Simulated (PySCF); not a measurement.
What revPBE and CAM-B3LYP cost for CeNH3Cl3

CeNH3Cl3 has 8 atoms, and is taken here as neutral and with spin multiplicity 1. A run at the CAM-B3LYP level (116 basis functions) took 15 s in PySCF, on 2 threads of an AMD EPYC 7R43 (Zen 3), building on an earlier run. Every run below took under a minute.

Neighbour distances: Ce–Cl 2.61 Å, Ce–N 2.61 Å, N–H 1.02 Å. Single points with forces, computed with PySCF 2.14.0. Settings: Ce lcecp-1-SVP with ECP47, Cl def2-SVP, N def2-SVP, H def2-SVP (116 functions); density fitting; one f electron in the core, outside the multiplicity; started from an earlier run. Each one ran with 2 threads of an AMD EPYC 7R43 (Zen 3).

Method     Energy (hartree)  HOMO–LUMO gap (eV)  Dipole (D)  Wall time
revPBE     −1468.99767       5.12                4.78        11 s
r²SCAN     −1469.13674       5.73                4.81        14 s
CAM-B3LYP  −1469.21076       9.05                4.80        15 s
ωB97X      −1469.22373       11.16               4.79        14 s

No ratio to revPBE is drawn for r²SCAN, CAM-B3LYP or ωB97X, because of a start from an earlier run.

The CAM-B3LYP run was launched with:
    OMP_NUM_THREADS=2 python run.py

Each time is the wall time of a single run on a shared host, where other jobs can slow it. Results belong to these settings; their convergence is not shown here.
